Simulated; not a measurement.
How long does PBE0 take for CH6NaO4?

CH6NaO4 has 12 atoms, and is taken here as neutral and with spin multiplicity 2. A run at the PBE0-D4/def2-SVP level (115 basis functions) needed 2.5 s, on 4 threads of an Intel Xeon Platinum 8488C (Sapphire Rapids). Every run below took under a minute.

Neighbour distances: Na–O 2.28 to 2.59 Å, C–O 1.21 to 1.30 Å, O–H 0.96 to 0.99 Å, C–H 1.10 Å. No bond of normal length joins H2O and CH4NaO3, which come within 1.76 Å. Single points, computed with an electronic-structure code. Settings: unrestricted. Each one ran with 4 threads of an Intel Xeon Platinum 8488C (Sapphire Rapids).

Method     Basis                     Energy (hartree)  Wall time  Notes
LDA        def2-TZVPP                −501.71570        3.1 s
PBE-D4     def2-TZVPP                −504.61633        5.2 s
r²SCAN-D4  def2-TZVPP                −504.88967        6.8 s
B3LYP-D4   def2-TZVPP                −505.12173        8.7 s
PBE0-D4    def2-SVP (115 functions)  −504.14888        2.5 s
ωB97M-V    def2-TZVPP                −504.95176        14 s
B2PLYP     def2-TZVPP                −504.79209        13 s       6 frozen orbitals

No ratio to PBE-D4/def2-TZVPP is drawn for the higher levels, because of different settings or searches for a lower state.

The PBE0-D4/def2-SVP run was launched with:
    dft run input.yaml --threads 4 --pin off --max-ram 10240MiB --backend cpu --events-out ev --progress --plain --runs-dir out

Times are wall-clock times, each measured once on a host shared with other jobs, which makes it rough. The times of the program are those of a development build of December 2026. Unless noted, its times include a search for a lower state from other starts. Results belong to these settings; their convergence is not shown here.
